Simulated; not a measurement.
# C5H3N3O at 3 levels of theory: results, times and hardware

C5H3N3O (SMILES N#Cc1cn[nH]c1C=O) has 12 atoms, and is taken here as neutral and with spin multiplicity 1. A run at the CCSD(T)/def2-SVP level (141 basis functions) finished in 1.7 min, on 2 threads of an Intel Xeon at 2.5 GHz (Skylake/Cascade Lake). Every run below took under five minutes.

Neighbour distances include: C–O 1.21 Å, N–N 1.32 Å, C–N 1.16 to 1.35 Å, C–C 1.40 to 1.46 Å. Single points, run with an electronic-structure code. Each run used 2 threads of an Intel Xeon at 2.5 GHz (Skylake/Cascade Lake).

| Method | Basis | Energy (hartree) | Correlation energy (hartree) | Wall time | Notes |
| --- | --- | --- | --- | --- | --- |
| MP2 | def2-TZVPP (321 functions) | −430.99665 | −1.58100 | 41 s | 9 frozen orbitals |
| CCSD(T) | def2-SVP (141 functions) | −430.29338 | −1.37186 | 1.7 min | 9 frozen orbitals |

No cost ratio is given, since the runs differ in settings.

Another geometry was used too. Neighbour distances include: C–O 1.21 Å, N–N 1.32 Å, C–N 1.15 to 1.35 Å, C–C 1.40 to 1.45 Å. Single point, run with an electronic-structure code. Settings: def2-SVP (141 functions); no search from other starts. r²SCAN-D4 took 6.9 s on 2 threads of an Intel Xeon at 2.5 GHz (Skylake/Cascade Lake). Result: energy −431.21831 hartree, HOMO–LUMO gap 3.49 eV.

The CCSD(T)/def2-SVP run was launched with `dft run input.yaml --threads 2 --pin off --max-ram 5220MiB --events-out events.jsonl --progress --plain --runs-dir runs`.

Each time is the wall time of a single run on a shared host, where other jobs can slow it. The program was a development build of December 2026, and later builds may differ in speed. Unless noted, its times include a search for a lower state from other starts. The results hold for the settings shown, and need not be converged.
